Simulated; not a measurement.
# The cost of calculations on Mo24CuS48

The system is a supercell of composition Mo24CuS48 with a charge of +1 per cell. A run at the HSE06 level (73 atoms, 1×1×1 shifted k mesh) needed 26 s, on one NVIDIA H100 GPU and 4 threads of an AMD EPYC 7R13 (Zen 3), building on an earlier run. Every run below took under a minute.

Cell: 73 atoms, edges of 10.816, 10.816 and 12.083 Å, angles of 90°, 90° and 120°, 16.77 Å³ per atom. Single points with forces, computed with an electronic-structure code. Settings: no spin polarisation. Each one ran with one NVIDIA H100 GPU and 4 threads of an AMD EPYC 7R13 (Zen 3).

| Method | Basis | k mesh | Gap (eV) | Largest force (eV/Å) | Wall time | Notes |
| --- | --- | --- | --- | --- | --- | --- |
| PBE | PAW (an earlier set), 420 eV | 2×2×2 shifted | 0.93 | 0.070 | 9.3 s | started from an earlier run; also populations and analysis of states |
| r²SCAN | PAW (an earlier set), 500 eV | 1×1×1 shifted | 1.60 | 0.215 | 2.8 s |  |
| HSE06 | PAW (an earlier set), 420 eV | 1×1×1 shifted | 2.13 | 0.611 | 26 s | started from an earlier run; also populations and analysis of states |

No ratio to PBE is drawn for r²SCAN or HSE06, since the runs differ in settings.

Times are wall-clock times, each measured once on a shared host, where other jobs can slow it. Other jobs may have used the GPU too. The program was a development build of December 2026, and later builds may differ in speed. Gaps lie between the cell's highest filled and lowest empty level on the k mesh. Results belong to these settings; their convergence is not shown here.
